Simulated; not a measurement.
# How long does r²SCAN take for C2AlTe?

C2AlTe (SMILES [C-]1=[C]2[Al-2]=[Te+2]12) has 4 atoms, and is taken here with a charge of −1 and with spin multiplicity 1. A run at the r²SCAN-D4/def2-SVPD level (99 basis functions) finished in 2.8 s, on 1 thread of an Arm Neoverse V1.

Neighbour distances: Al–Te 2.74 Å, C–Te 2.33 to 2.38 Å, Al–C 1.97 Å, C–C 1.29 Å. Single points, run with an electronic-structure code. Hardware for each run: 1 thread of an Arm Neoverse V1.
- r²SCAN-D4 (def2-SVPD, 99 functions; no search from other starts; core potential): 2.8 s; energy −586.51790 hartree
- HF (STO-3G, 46 functions): 0.50 s; energy −6860.70854 hartree

No ratio is drawn from the two times, since the runs differ in settings.

The r²SCAN-D4/def2-SVPD run was launched with `dft run input.yaml --threads 1 --pin off --max-ram 2610MiB --events-out events.jsonl --progress --plain --runs-dir runs`.

Each time is the wall time of a single run on a shared host, where other jobs can slow it. The program was a development build of December 2026, and later builds may differ in speed. Unless noted, its times include a search for a lower state from other starts. The results hold for the settings shown, and need not be converged.
